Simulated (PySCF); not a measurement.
# Timings for C14H10: revPBE and B3LYP

C14H10 (SMILES C=Cc1ccc2c(c1)-c1ccccc1-2) has 24 atoms, and is taken here as neutral and with spin multiplicity 1. An NMR calculation at the B3LYP/6-31G* level (216 basis functions) took 51 s in PySCF, on 1 thread of an Arm Neoverse V1. Every run below took under five minutes.

Neighbour distances: C–C 1.33 to 1.49 Å, C–H 1.08 Å. NMR calculation, run with PySCF 2.14.0 (with in-house routines). Settings: 6-31G* (216 functions); density fitting. B3LYP took 51 s on 1 thread of an Arm Neoverse V1. Result: mean C shielding 66.8 ppm, mean H shielding 26.30 ppm, HOMO–LUMO gap 3.73 eV.

Another geometry was used too. Neighbour distances: C–C 1.33 to 1.50 Å, C–H 1.08 to 1.09 Å. NMR calculation, run with PySCF 2.14.0 (with in-house routines). Settings: 6-31G* (216 functions); density fitting. revPBE took 84 s on 1 thread of an Arm Neoverse V1. Result: mean C shielding 69.2 ppm, mean H shielding 26.17 ppm, HOMO–LUMO gap 2.56 eV.

Times are wall-clock times, each measured once on a host shared with other jobs, which makes it rough. Results belong to these settings; their convergence is not shown here.
